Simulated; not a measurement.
# Ta3As: results and run times by method

The system is a crystal of composition Ta3As. A relaxation of cell and atoms at the r²SCAN level (8 atoms, 4×4×4 k mesh) took 80 s, on 1 thread of an Arm Neoverse V2.

Starting cell: 8 atoms, space group Pm-3n, edges of 5.276 Å, angles of 90°, 18.35 Å³ per atom. Relaxations of cell and atoms, run with an electronic-structure code. Settings: a 4×4×4 k mesh; no spin polarisation.

| Method | Basis | Relaxed volume (Å³/atom) | Gap (eV) | Wall time | Hardware |
| --- | --- | --- | --- | --- | --- |
| PBE | PAW, 420 eV | 17.14 | none | 45 s | 1 thread, Intel Xeon Platinum 8259CL (Cascade Lake) |
| r²SCAN | PAW, 500 eV | 16.84 | none | 80 s | 1 thread, Arm Neoverse V2 |

No ratio is drawn from the two times, since the runs differ in hardware and settings.

The r²SCAN run was launched with `dft run input.yaml --threads 1 --pin off --max-ram 3072MiB --backend cpu --events-out ev --progress --plain --runs-dir out`.

Each time is the wall time of a single run on a shared host, where other jobs can slow it. The times of the program are those of a development build of December 2026. Results belong to these settings; their convergence is not shown here.
